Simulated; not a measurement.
# The cost of calculations on C4H7NO3

C4H7NO3 (SMILES CC(=O)OCC(N)=O) has 15 atoms, and is taken here as neutral and with spin multiplicity 1. A run at the CCSD(T)/def2-SVP level (147 basis functions) needed 60 s, on 4 threads of an Arm Neoverse V1.

Neighbour distances include: C–O 1.21 to 1.44 Å, C–N 1.36 Å, C–C 1.51 to 1.54 Å, N–H 1.01 to 1.02 Å. Single points, computed with an electronic-structure code. Each one ran with 4 threads of an Arm Neoverse V1.

| Method | Basis | Energy (hartree) | Correlation energy (hartree) | Wall time | Notes |
| --- | --- | --- | --- | --- | --- |
| MP2 | def2-TZVPP (346 functions) | −436.35004 | −1.55072 | 16 s | 8 frozen orbitals |
| CCSD(T) | def2-SVP (147 functions) | −435.62078 | −1.33270 | 60 s | 8 frozen orbitals |

No ratio is drawn from the two times, since the runs differ in settings.

Another geometry was used too. Neighbour distances include: C–O 1.21 to 1.43 Å, C–N 1.34 Å, C–C 1.50 to 1.54 Å, N–H 1.01 Å. Single point, computed with an electronic-structure code. Settings: def2-SVP (147 functions); no search from other starts. r²SCAN-D4 took 2.2 s on 4 threads of an Arm Neoverse V1. Result: energy −436.54071 hartree.

The CCSD(T)/def2-SVP run was launched with `dft run input.yaml --threads 4 --pin off --max-ram 7830MiB --events-out events.jsonl --progress --plain --runs-dir runs`.

Times are wall-clock times, each measured once on a shared host, where other jobs can slow it. The program was a development build of December 2026, and later builds may differ in speed. Unless noted, its times include a search for a lower state from other starts. The results hold for the settings shown, and need not be converged.
